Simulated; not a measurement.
# Timings for GaNH2OF2: r²SCAN and PBE0

GaNH2OF2 (SMILES [F][Ga-]1([F])[NH2+][O]1) has 7 atoms, and is taken here as neutral and with spin multiplicity 3, which need not be its ground state. A run at the PBE0/def2-TZVPD level (229 basis functions) took 2.8 min, on 1 thread of an AMD EPYC (Zen 3). Every run below took under five minutes.

Neighbour distances include: Ga–F 1.74 Å, Ga–O 1.83 Å, Ga–N 2.04 Å, N–O 1.45 Å. Single point, computed with an electronic-structure code. Settings: def2-TZVPD (229 functions); unrestricted. PBE0 took 2.8 min on 1 thread of an AMD EPYC (Zen 3). Result: energy −2255.14290 hartree.

Another geometry was used too. Neighbour distances include: Ga–F 1.72 to 1.73 Å, Ga–O 1.77 Å, Ga–N 2.08 Å, N–O 1.50 Å. Single point, run with an electronic-structure code. Settings: def2-SVP (98 functions); unrestricted; no search from other starts. r²SCAN-D4 took 19 s on 1 thread of an AMD EPYC (Zen 3). Result: energy −2254.91151 hartree.

The PBE0/def2-TZVPD run was launched with `dft run input.yaml --threads 1 --pin off --max-ram 2610MiB --events-out events.jsonl --progress --plain --runs-dir runs`.

Each time is the wall time of a single run on a host shared with other jobs, which makes it rough. The times of the program are those of a development build of December 2026. Unless noted, its times include a search for a lower state from other starts. Results belong to these settings; their convergence is not shown here.
